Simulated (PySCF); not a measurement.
# What ωB97X and B3LYP cost for C3H6F3P

C3H6F3P (SMILES CP(C)C(F)(F)F) has 13 atoms, and is taken here as neutral and with spin multiplicity 1. A TDDFT calculation at the B3LYP/def2-SVPD level (201 basis functions) took 23 s in PySCF, on 1 thread of an Arm Neoverse V1. Every run below took under a minute.

Neighbour distances: C–P 1.84 to 1.89 Å, C–F 1.34 Å, C–H 1.10 Å. TDDFT calculation with polarisability, run with PySCF 2.14.0 (with in-house routines). Settings: def2-SVPD (201 functions); density fitting. B3LYP (6 singlets) took 23 s on 1 thread of an Arm Neoverse V1. Result: lowest singlet excitation 6.44 eV, HOMO–LUMO gap 7.22 eV.

The geometry is the same as above. Single point, run with PySCF 2.14.0 (with in-house routines). Settings: ma-def2-TZVP (287 functions); density fitting. ωB97X-D3(BJ) took 20 s on 1 thread of an Arm Neoverse V1. Result: energy −759.12036 hartree, HOMO–LUMO gap 10.76 eV, dipole 2.63 D.

Times are wall-clock times, each measured once on a shared host, where other jobs can slow it. Results belong to these settings; their convergence is not shown here.
